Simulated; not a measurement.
The cost of calculations on Li3CuF4

The system is a crystal of composition Li3CuF4. A run at the r²SCAN level (16 atoms, 9×9×2 k mesh) took 50 s, on 1 thread of an Arm Neoverse V1. Every run below took under a minute.

Cell: 16 atoms, space group P6_3/mmc, edges of 2.880, 2.880 and 20.452 Å, angles of 90°, 90° and 120°, 9.18 Å³ per atom. Single points with forces, stress, populations and field gradients, computed with an electronic-structure code. Settings: a 9×9×2 k mesh; no spin polarisation. Each run used 1 thread of an Arm Neoverse V1.

Method  Basis        Gap (eV)  Pressure (GPa)  Largest force (eV/Å)  Wall time
PBE     PAW, 420 eV  0.85      −0.3            0.064                 27 s
r²SCAN  PAW, 500 eV  1.17      −4.8            0.111                 50 s

No cost ratio is given, since the runs differ in settings.

The r²SCAN run was launched with:
    dft run input.yaml --threads 1 --pin off --max-ram 2560MiB --backend cpu --events-out ev --progress --plain --runs-dir out

Each time is the wall time of a single run on a host shared with other jobs, which makes it rough. The times of the program are those of a development build of December 2026. Gaps are read on the k mesh, which can miss the band edges. The results hold for the settings shown, and need not be converged.
